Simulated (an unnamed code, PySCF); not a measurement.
Timings for C5H10O2: CCSD(T) and more

C5H10O2 (SMILES CC(=O)OC(C)C) has 17 atoms, and is taken here as neutral and with spin multiplicity 1. A run at the CCSD(T)/def2-TZVPP level (357 basis functions) needed 17 s in the unnamed code, on one NVIDIA H100 GPU and 2 threads of an AMD EPYC 7R13 (Zen 3).

Neighbour distances: C–O 1.20 to 1.44 Å, C–C 1.50 to 1.51 Å, C–H 1.09 Å. Single points, computed with the unnamed code. Hardware for each run: one NVIDIA H100 GPU and 2 threads of an AMD EPYC 7R13 (Zen 3).

Method      Basis                       Energy (hartree)  Correlation energy (hartree)  HOMO–LUMO gap (eV)  Dipole (D)  Wall time  Notes
BLYP-D4     def2-TZVPP (357 functions)  −347.05972        –                             5.49                –           2.4 s
revPBE-D4   def2-TZVPP (357 functions)  −347.09492        –                             5.50                –           1.9 s
B97M-V      def2-TZVPP (357 functions)  −347.12655        –                             6.35                –           3.8 s
r²SCAN-D4   def2-TZVPP (357 functions)  −346.97392        –                             6.10                1.97        2.9 s      also forces
HSE06-D4    def2-TZVPP (357 functions)  −346.75315        –                             7.51                –           4.4 s
PBE0-D4     def2-TZVPP (357 functions)  −346.77274        –                             8.31                –           2.7 s
r²SCANh-D4  def2-TZVPP (357 functions)  −346.95654        –                             7.15                –           4.2 s
PBE-QIDH    def2-TZVPP (357 functions)  −346.71437        –                             –                   –           3.9 s      7 frozen orbitals
MP2         def2-QZVPP (699 functions)  −346.47821        −1.40824                      –                   –           6.0 s      7 frozen orbitals
RPA@PBE     def2-TZVPP (357 functions)  −347.10062        −2.12495                      –                   –           3.9 s      7 frozen orbitals
CCSD(T)     def2-TZVPP (357 functions)  −346.47454        −1.42050                      –                   –           17 s       7 frozen orbitals

No ratio to BLYP-D4/def2-TZVPP is drawn for the higher levels, because of different settings or a GPU on a shared host.

Neighbour distances: C–O 1.20 to 1.44 Å, C–C 1.50 to 1.51 Å, C–H 1.09 Å. Single points, run with PySCF 2.14.0. Settings: 6-31G* (118 functions). Each run used 1 thread of an Intel Xeon at 2.7 GHz.

Method   Energy (hartree)  Correlation energy (hartree)  HOMO–LUMO gap (eV)  Dipole (D)  Notes
PBE      −346.58335        –                             5.49                1.83
r²SCAN   −346.81570        –                             6.10                1.90
PBE0     −346.61960        –                             8.36                1.88
CCSD(T)  −345.99282        −1.08090                      –                   –           7 frozen orbitals

The CCSD(T)/def2-TZVPP run was launched with:
    dft run in.yaml --threads 2 --pin off --events-out ev --progress --plain --max-ram 20480MiB --backend cuda --devices 0, --max-vram 18GiB

Times are wall-clock times, each measured once on a shared host, where other jobs can slow it. Other jobs may have used the GPU too. The unnamed code was a development build of December 2026, and later builds may differ in speed. Unless noted, its times include a search for a lower state from other starts. The results hold for the settings shown, and need not be converged.
